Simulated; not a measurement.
# How long does CCSDT(Q) take for ZrH3?

ZrH3 has 4 atoms, and is taken here with a charge of +1 and with spin multiplicity 1. A run at the CCSDT(Q)/def2-SVP level (46 basis functions) needed 3.7 s, on 1 thread of an Arm Neoverse V1.

Neighbour distances: Zr–H 1.86 Å. Single points, run with an electronic-structure code. Settings: core potential.

| Method | Basis | Energy (hartree) | Correlation energy (hartree) | HOMO–LUMO gap (eV) | Wall time | Hardware | Notes |
| --- | --- | --- | --- | --- | --- | --- | --- |
| PBE | def2-SVP (46 functions) | −48.43575 | – | 2.30 | 0.79 s | 1 thread, Arm Neoverse V1 |  |
| revPBE | def2-SVP (46 functions) | −48.48273 | – | – | 0.87 s | 1 thread, Arm Neoverse V1 |  |
| r²SCAN | def2-SVP (46 functions) | −48.45224 | – | – | 1.8 s | 1 thread, Arm Neoverse V1 |  |
| HF | def2-SVP (46 functions) | −47.90497 | – | – | 0.39 s | 1 thread, Arm Neoverse V1 | unrestricted |
| B3LYP | def2-SVP (46 functions) | −48.45842 | – | – | 1.1 s | 1 thread, Arm Neoverse V1 |  |
| PBE0 | def2-SVP (46 functions) | −48.41635 | – | 4.61 | 1.0 s | 1 thread, Arm Neoverse V1 |  |
| ωB97M-V | def2-SVP (46 functions) | −48.33283 | – | 8.72 | 4.8 s | 1 thread, Arm Neoverse V1 |  |
| PBE-QIDH | def2-SVP (46 functions) | −48.26526 | – | – | 1.5 s | 1 thread, Arm Neoverse V1 | 4 frozen orbitals |
| MP2 | def2-SVP (46 functions) | −48.11612 | −0.21115 | – | 0.51 s | 1 thread, Arm Neoverse V1 | no frozen orbitals; also forces |
| RPA@PBE | def2-SVP (46 functions) | −48.09373 | −0.21311 | – | 1.4 s | 1 thread, Arm Neoverse V1 | 4 frozen orbitals |
| CCSD(T) | def2-SVP (46 functions) | −48.01606 | −0.11109 | – | 0.51 s | 1 thread, Arm Neoverse V1 | 4 frozen orbitals |
| CCSD(T) | def2-TZVPP (98 functions) | −48.05157 | −0.12877 | – | 4.1 s | 1 × NVIDIA H100 + 2 threads, AMD EPYC 7R13 (Zen 3) | 4 frozen orbitals |
| CCSDT(Q) | def2-SVP (46 functions) | −48.01668 | −0.11171 | – | 3.7 s | 1 thread, Arm Neoverse V1 | 4 frozen orbitals |

On like hardware and at like settings, PBE-QIDH/def2-SVP took about 0.84 times as long as r²SCAN/def2-SVP, RPA@PBE/def2-SVP about 0.79 times and CCSDT(Q)/def2-SVP about 2.1 times. A ratio under one can come from fewer iterations or a quieter host. No ratio to r²SCAN/def2-SVP is drawn for MP2/def2-SVP, CCSD(T)/def2-SVP or CCSD(T)/def2-TZVPP, because of different hardware or settings or a very short run. CCSDT(Q)/def2-SVP lies 0.62 millihartree below CCSD(T)/def2-SVP.

The CCSDT(Q)/def2-SVP run was launched with `dft run in.yaml --threads 1 --pin off --events-out ev --progress --plain --max-ram 2393MiB`.

Each time is the wall time of a single run on a shared host, where other jobs can slow it. Other jobs may have used the GPU too. The times of the program are those of a development build of December 2026. Unless noted, its times include a search for a lower state from other starts. Results belong to these settings; their convergence is not shown here.
